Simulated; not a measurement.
# How long does PBE0 take for AlSiN2?

AlSiN2 (SMILES [Al-2]1=[N+]2[Si-]=[N+]12) has 4 atoms, and is taken here with a charge of −1 and with spin multiplicity 1. A run at the PBE0/def2-TZVPD level (160 basis functions) needed 6.3 s, on 1 thread of an AMD EPYC (Zen 3). Every run below took under ten seconds.

Neighbour distances: Si–N 1.70 Å, Al–N 1.86 Å, N–N 1.65 Å. Single points, run with an electronic-structure code. Hardware for each run: 1 thread of an Arm Neoverse V1.

| Method | Basis | Energy (hartree) | Wall time | Notes |
| --- | --- | --- | --- | --- |
| r²SCAN-D4 | def2-SVPD (88 functions) | −641.04006 | 2.2 s | no search from other starts |
| HF | STO-3G (28 functions) | −631.80119 | 0.14 s |  |

No ratio is drawn from the two times, since the runs differ in settings.

Another geometry was used too. Neighbour distances: Si–N 1.76 Å, Al–N 1.99 Å, N–N 1.50 Å. Single point, computed with an electronic-structure code. Settings: def2-TZVPD (160 functions); no search from other starts. PBE0 took 6.3 s on 1 thread of an AMD EPYC (Zen 3). Result: energy −641.06793 hartree.

The PBE0/def2-TZVPD run was launched with `dft run input.yaml --threads 1 --pin off --max-ram 2610MiB --events-out events.jsonl --progress --plain --runs-dir runs`.

Times are wall-clock times, each measured once on a host shared with other jobs, which makes it rough. The times of the program are those of a development build of December 2026. Unless noted, its times include a search for a lower state from other starts. The results hold for the settings shown, and need not be converged.
